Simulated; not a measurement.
BeGa16N16 at 3 levels of theory: results, times and hardware

The system is a supercell of composition BeGa16N16. A run at the HSE06 level (33 atoms, 1×1×1 shifted k mesh) took 50 s, on 8 threads of an Arm Neoverse V1, building on an earlier run. Every run below took under a minute.

Cell: 33 atoms, edges of 6.437, 6.437 and 10.487 Å, angles of 90°, 90° and 120°, 11.40 Å³ per atom. Single points with forces, run with an electronic-structure code. Settings: a 1×1×1 shifted k mesh; no spin polarisation. Each run used 8 threads of an Arm Neoverse V1.

Method  Basis                         Gap (eV)  Largest force (eV/Å)  Wall time  Notes
PBE     PAW (an earlier set), 550 eV  1.30      0.033                 5.4 s
r²SCAN  PAW (an earlier set), 500 eV  1.56      0.213                 6.7 s
HSE06   PAW (an earlier set), 420 eV  2.29      0.272                 50 s       started from an earlier run; also populations and analysis of states

No ratio to PBE is drawn for r²SCAN or HSE06, since the runs differ in settings. At one k point in this cell, the results of HSE06 may be off.

The HSE06 run was launched with:
    dft run input.yaml --threads 8 --pin off --max-ram 19783MiB --backend cpu --events-out ev --progress --plain --runs-dir out

Times are wall-clock times, each measured once on a shared host, where other jobs can slow it. The times of the program are those of a development build of December 2026. Gaps lie between the cell's highest filled and lowest empty level on the k mesh. The 1×1×1 mesh is coarse, and a denser one would cost more. Results belong to these settings; their convergence is not shown here.
